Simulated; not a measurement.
# C39H19F3OS8 at 4 levels of theory: results, times and hardware

C39H19F3OS8 (SMILES COc1ccc(-c2cc3sc(-c4cc5sc(-c6cc7sc(-c8cc9sc(-c%10ccc(C(F)=C(F)F)cc%10)cc9s8)cc7s6)cc5s4)cc3s2)cc1) has 70 atoms, and is taken here as neutral and with spin multiplicity 1. A run at the RPA@r²SCAN/def2-SVP level (841 basis functions) needed 32 s, on one NVIDIA H100 GPU and 5 threads of an AMD EPYC 7R13 (Zen 3). Every run below took under a minute.

Neighbour distances include: C–S 1.74 to 1.77 Å, C–F 1.32 to 1.35 Å, C–O 1.36 to 1.42 Å, C–C 1.36 to 1.46 Å. Single points, run with an electronic-structure code. Settings: def2-SVP (841 functions); no search from other starts; density fitting. Each one ran with one NVIDIA H100 GPU and 5 threads of an AMD EPYC 7R13 (Zen 3).

| Method | Energy (hartree) | Correlation energy (hartree) | HOMO–LUMO gap (eV) | Dipole (D) | Wall time | Notes |
| --- | --- | --- | --- | --- | --- | --- |
| PBE-D4 | −5052.10109 | – | 1.42 | 4.93 | 9.0 s | started from an earlier run; also forces |
| r²SCAN-D4 | −5054.34083 | – | 1.53 | – | 12 s | started from an earlier run |
| PBE0-D4 | −5052.41445 | – | 2.59 | 4.87 | 17 s | started from an earlier run; also forces |
| RPA@r²SCAN | −5048.43462 | −9.96369 | – | – | 32 s | 83 frozen orbitals; unrestricted |

No ratio to PBE-D4 is drawn for r²SCAN-D4, PBE0-D4 or RPA@r²SCAN, because of different settings or a start from an earlier run.

The RPA@r²SCAN run was launched with `dft run in.yaml --threads 5 --pin off --events-out ev --progress --plain --max-ram 66560MiB --backend cuda --devices 0, --max-vram 37GiB`.

Times are wall-clock times, each measured once on a host shared with other jobs, which makes it rough. Other jobs may have used the GPU too. The times of the program are those of a development build of December 2026. The results hold for the settings shown, and need not be converged.
